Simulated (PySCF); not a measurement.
C8H12 at 2 levels of theory: results, times and hardware

C8H12 (SMILES C#CC(=C)C(C)(C)C) has 20 atoms, and is taken here as neutral and with spin multiplicity 1. A TDDFT calculation at the PBE0/def2-SVPD level (256 basis functions) finished in 88 s in PySCF, on 1 thread of an Arm Neoverse N1.

Neighbour distances: C–C 1.20 to 1.53 Å, C–H 1.05 to 1.09 Å. TDDFT calculations with polarisability, computed with PySCF 2.14.0 (with in-house routines). Settings: def2-SVPD (256 functions); density fitting. Each one ran with 1 thread of an Arm Neoverse N1.

Method    Lowest singlet excitation (eV)  HOMO–LUMO gap (eV)  Wall time  Notes
PBE0      5.53                            6.30                88 s       6 singlets and 2 triplets
mPW1PW91  5.53                            6.31                65 s       1 singlet

No ratio is drawn from the two times, since the runs differ in settings.

Each time is the wall time of a single run on a host shared with other jobs, which makes it rough. The results hold for the settings shown, and need not be converged.
